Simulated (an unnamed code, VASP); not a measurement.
How long does r²SCAN take for PdHg?

The system is a crystal of composition PdHg. A run at the r²SCAN level (2 atoms, 11×11×11 k mesh) took 94 s in VASP, with 1 MPI rank on an Intel Xeon.

Starting cell: 2 atoms, space group F-43m, edges of 4.067 Å, angles of 60°, 23.78 Å³ per atom. Relaxation of cell and atoms, computed with the unnamed code. Settings: plane waves to 420 eV with PAW; a 6×6×6 k mesh; no spin polarisation; PBE. Result: relaxed volume 29.36 Å³/atom, no gap.

Another cell: 2 atoms, space group F-43m, edges of 3.871 Å, angles of 60°, 20.51 Å³ per atom. Single point, computed with VASP 6.6.1. Settings: plane waves to 550 eV with PAW (Hg, Pd); an 11×11×11 k mesh; no spin polarisation. r²SCAN took 94 s with 1 MPI rank on an Intel Xeon. Result: no gap, pressure 42.3 GPa.

The time of r²SCAN includes a first step with PBE, which took 23 s.

Each step of the r²SCAN run was launched with:
    mpirun -np 1 vasp_std > vasp.out

Times are wall-clock times, each measured once on a host shared with other jobs, which makes it rough. The unnamed code was a development build of December 2026. The results hold for the settings shown, and need not be converged.
